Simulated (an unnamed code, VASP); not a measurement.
# How long does r²SCAN take for Ba2YTlO6?

The system is a crystal of composition Ba2YTlO6. A run at the r²SCAN level (10 atoms, 7×7×7 k mesh) needed 13 min in VASP, with 1 MPI rank on an Intel Xeon.

Cell: 10 atoms, space group Fm-3m, edges of 6.019 Å, angles of 60°, 15.42 Å³ per atom. Single point with forces, stress and fields on a grid, run with VASP 6.6.1. Settings: plane waves to 660 eV with PAW (Ba_sv, O, Tl_d, Y_sv); a 7×7×7 k mesh; no spin polarisation. r²SCAN took 13 min with 1 MPI rank on an Intel Xeon. Result: no gap, pressure 5.8 GPa, largest force 0.042 eV/Å.

The time of r²SCAN includes a first step with PBE, which took 3.9 min.

Another cell: 10 atoms, space group Fm-3m, edges of 5.991 Å, angles of 60°, 15.21 Å³ per atom. Single point with forces, stress, bands on a path, DOS, Bader charges, populations and fields on a grid, run with the unnamed code. Settings: plane waves to 420 eV with PAW; a 7×7×7 k mesh; no spin polarisation; started from an earlier run; PBE. Result: no gap, pressure 9.8 GPa, largest force 0.610 eV/Å.

The forces show that the atoms are well away from equilibrium.

Each step of the r²SCAN run was launched with `mpirun -np 1 vasp_std > vasp.out`.

Each time is the wall time of a single run on a shared host, where other jobs can slow it. The unnamed code was a development build of December 2026. The results hold for the settings shown, and need not be converged.
